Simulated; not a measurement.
# Timings for CH6N2O2W: MP2 and CCSD(T)

CH6N2O2W has 12 atoms, and is taken here as neutral and with spin multiplicity 1. A run at the CCSD(T)/def2-SVP level (132 basis functions) finished in 77 s, on 2 threads of an Arm Neoverse V1. Every run below took under five minutes.

Neighbour distances include: W–O 1.88 to 1.97 Å, W–N 1.74 to 1.91 Å, N–O 1.43 Å, C–O 1.39 Å. Single points, computed with an electronic-structure code. Settings: core potential. Each run used 2 threads of an Arm Neoverse V1.

| Method | Basis | Energy (hartree) | Correlation energy (hartree) | Wall time | Notes |
| --- | --- | --- | --- | --- | --- |
| MP2 | def2-TZVPP (295 functions) | −368.06130 | −1.59420 | 13 s | 5 frozen orbitals |
| CCSD(T) | def2-SVP (132 functions) | −367.35429 | −1.29093 | 77 s | 5 frozen orbitals |

No cost ratio is given, since the runs differ in settings.

The CCSD(T)/def2-SVP run was launched with `dft run input.yaml --threads 2 --pin off --max-ram 6090MiB --events-out events.jsonl --progress --plain --runs-dir runs`.

Each time is the wall time of a single run on a host shared with other jobs, which makes it rough. The times of the program are those of a development build of December 2026. Unless noted, its times include a search for a lower state from other starts. The results hold for the settings shown, and need not be converged.
